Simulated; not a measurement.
# Timings for C2H3FLi: r²SCAN, PBE0 and more

C2H3FLi (SMILES [CH2][CH+][Li-][F]) has 7 atoms, and is taken here as neutral and with spin multiplicity 2. A run at the PBE0/def2-TZVPD level (158 basis functions) needed 14 s, on 1 thread of an Arm Neoverse V2. Every run below took under a minute.

Neighbour distances: C–C 1.29 Å, Li–F 1.55 Å, Li–C 2.12 Å, C–H 1.07 to 1.09 Å. Single points, computed with an electronic-structure code. Settings: unrestricted. Hardware for each run: 1 thread of an AMD EPYC (Zen 3).

| Method | Basis | Energy (hartree) | Wall time | Notes |
| --- | --- | --- | --- | --- |
| r²SCAN-D4 | def2-SVP (66 functions) | −185.08150 | 7.2 s | no search from other starts |
| HF | STO-3G (23 functions) | −181.81784 | 1.5 s |  |

No ratio is drawn from the two times, since the runs differ in settings. ⟨S²⟩ of the unrestricted determinant reaches 1.05, against 0.75 for a pure spin state.

Another geometry was used too. Neighbour distances: C–C 1.36 Å, Li–F 1.69 Å, Li–C 2.10 Å, C–H 1.11 to 1.12 Å. Single point, computed with an electronic-structure code. Settings: def2-TZVPD (158 functions); unrestricted. PBE0 took 14 s on 1 thread of an Arm Neoverse V2. Result: energy −185.16597 hartree.

The PBE0/def2-TZVPD run was launched with `dft run input.yaml --threads 1 --pin off --max-ram 2610MiB --events-out events.jsonl --progress --plain --runs-dir runs`.

Each time is the wall time of a single run on a shared host, where other jobs can slow it. The times of the program are those of a development build of December 2026. Unless noted, its times include a search for a lower state from other starts. The results hold for the settings shown, and need not be converged.
